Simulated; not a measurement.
# How long does PBE0 take for C3H6Cl2?

C3H6Cl2 (SMILES CC(Cl)CCl) has 11 atoms, and is taken here as neutral and with spin multiplicity 3, which need not be its ground state. A run at the PBE0/def2-TZVPD level (257 basis functions) needed 4.6 min, on 2 threads of an Arm Neoverse V2. Every run below took under five minutes.

Neighbour distances: C–Cl 1.81 to 1.83 Å, C–C 1.52 to 1.53 Å, C–H 1.11 Å. Single point, run with an electronic-structure code. Settings: def2-TZVPD (257 functions); unrestricted. PBE0 took 4.6 min on 2 threads of an Arm Neoverse V2. Result: energy −1037.73189 hartree.

Another geometry was used too. Neighbour distances: C–Cl 1.78 to 1.80 Å, C–C 1.51 Å, C–H 1.09 Å. Single point with forces, computed with an electronic-structure code. Settings: def2-mTZVP (119 functions); unrestricted; density fitting. SVWN5 took 2.6 s on 4 threads of an Intel Xeon Platinum 8488C (Sapphire Rapids). Result: energy −1034.08408 hartree, dipole 0.50 D.

The PBE0/def2-TZVPD run was launched with `dft run input.yaml --threads 2 --pin off --max-ram 4350MiB --events-out events.jsonl --progress --plain --runs-dir runs`.

Times are wall-clock times, each measured once on a shared host, where other jobs can slow it. The program was a development build of December 2026, and later builds may differ in speed. Unless noted, its times include a search for a lower state from other starts. Results belong to these settings; their convergence is not shown here.
